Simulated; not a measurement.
# The cost of calculations on In2Ga3

In2Ga3 has 5 atoms, and is taken here with a charge of +1 and with spin multiplicity 3, which need not be its ground state. A run at the PBE0-D4/def2-TZVP level (244 basis functions) needed 35 s, on 4 threads of an Arm Neoverse V1. Every run below took under a minute.

Neighbour distances: In–Ga 2.68 to 3.27 Å, Ga–Ga 2.54 Å. Single points, run with an electronic-structure code. Settings: def2-TZVP (244 functions); unrestricted; no search from other starts; core potential. Each one ran with 4 threads of an Arm Neoverse V1.
- PBE-D4 (started from an earlier run): 17 s; energy −6153.84787 hartree
- r²SCAN-D4 (started from an earlier run): 40 s; energy −6154.78917 hartree
- PBE0-D4: 35 s; energy −6153.93407 hartree

No ratio to PBE-D4 is drawn for r²SCAN-D4 or PBE0-D4, because of different settings or a start from an earlier run.

The PBE0-D4 run was launched with `dft run in.yaml --threads 4 --pin off --events-out ev --progress --plain --max-ram 4787MiB`.

Each time is the wall time of a single run on a shared host, where other jobs can slow it. The times of the program are those of a development build of December 2026. The results hold for the settings shown, and need not be converged.
